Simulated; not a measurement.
# AlH3Br at 3 levels of theory: results, times and hardware

AlH3Br has 5 atoms, and is taken here with a charge of −1 and with spin multiplicity 3, which need not be its ground state. A run at the PBE0-D4/def2-TZVPD level (127 basis functions) finished in 12 s, on 4 threads of an Arm Neoverse V1.

Neighbour distances: Al–Br 2.42 Å, Al–H 1.62 Å. Single points, computed with an electronic-structure code. Settings: def2-TZVPD (127 functions); unrestricted; no search from other starts. Each run used 4 threads of an Arm Neoverse V1.

| Method | Energy (hartree) | Wall time | Notes |
| --- | --- | --- | --- |
| PBE-D4 | −2817.79518 | 4.4 s | started from an earlier run |
| r²SCAN-D4 | −2818.27173 | 11 s | started from an earlier run |
| PBE0-D4 | −2817.89537 | 12 s |  |

No ratio to PBE-D4 is drawn for r²SCAN-D4 or PBE0-D4, because of different settings or a start from an earlier run. The highest filled level lies above zero in at least one run, where the extra charge is then held only by the finite basis.

The PBE0-D4 run was launched with `dft run in.yaml --threads 4 --pin off --events-out ev --progress --plain --max-ram 3916MiB`.

Times are wall-clock times, each measured once on a shared host, where other jobs can slow it. The times of the program are those of a development build of December 2026. Results belong to these settings; their convergence is not shown here.
